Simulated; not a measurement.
# What PBEsol and HSE06 cost for Be31VSe32

The system is a supercell of composition Be31VSe32 with a charge of +1 per cell. A run at the HSE06 level (64 atoms, 1×1×1 shifted k mesh) needed 36 s, on one NVIDIA GB200 GPU and 8 threads of an Arm Neoverse V2. Every run below took under a minute.

Cell: 64 atoms, edges of 10.258 Å, angles of 90°, 16.86 Å³ per atom. Single point with forces, populations and analysis of states, computed with an electronic-structure code. Settings: plane waves to 420 eV with PAW; a 1×1×1 shifted k mesh; spin-polarised; symmetry off. HSE06 took 36 s on one NVIDIA GB200 GPU and 8 threads of an Arm Neoverse V2. Result: largest force 0.284 eV/Å.

At one k point in this cell, the results of HSE06 may be off.

Starting cell: 64 atoms, edges of 10.258 Å, angles of 90°, 16.86 Å³ per atom. Its atoms' positions may differ from those above. Relaxation of the atoms, computed with an electronic-structure code. Further output: populations. Settings: plane waves to 420 eV with PAW; a 1×1×1 shifted k mesh; spin-polarised; symmetry off. PBEsol took 6.7 s on one NVIDIA GB200 GPU and 8 threads of an Arm Neoverse V2. Result: gap 1.09 eV, net moment 2.00 μB.

The HSE06 run was launched with `dft run in.yaml --threads 8 --pin off --max-ram 118750MiB --runs-dir r --events-out ev --progress --plain --backend cuda --devices 0, --max-vram 170GiB`.

Each time is the wall time of a single run on a host shared with other jobs, which makes it rough. Other jobs may have used the GPU too. The times of the program are those of a development build of December 2026. With spin, its times can include a search for a lower state. Gaps lie between the cell's highest filled and lowest empty level on the k mesh. The results hold for the settings shown, and need not be converged.
